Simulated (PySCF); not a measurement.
# C5H2F6: results and run times by method

C5H2F6 (SMILES FC1C=C1C(F)(F)C(F)(F)F) has 13 atoms, and is taken here as neutral and with spin multiplicity 1. An NMR calculation at the PBE0/IGLO-II level (254 basis functions) took 32 s in PySCF, on 1 thread of an Arm Neoverse V2.

Neighbour distances: C–F 1.33 to 1.37 Å, C–C 1.31 to 1.56 Å, C–H 1.06 to 1.08 Å. NMR calculations, run with PySCF 2.14.0 (with in-house routines). Settings: IGLO-II (254 functions); density fitting. Hardware for each run: 1 thread of an Arm Neoverse V2.

| Method | Mean C shielding (ppm) | Mean H shielding (ppm) | HOMO–LUMO gap (eV) | Wall time |
| --- | --- | --- | --- | --- |
| B97-2 | 72.8 | 25.69 | 7.27 | 40 s |
| PBE0 | 71.1 | 25.54 | 7.60 | 32 s |

No cost ratio is given, because of possibly different loads on the hosts.

Each time is the wall time of a single run on a shared host, where other jobs can slow it. Results belong to these settings; their convergence is not shown here.
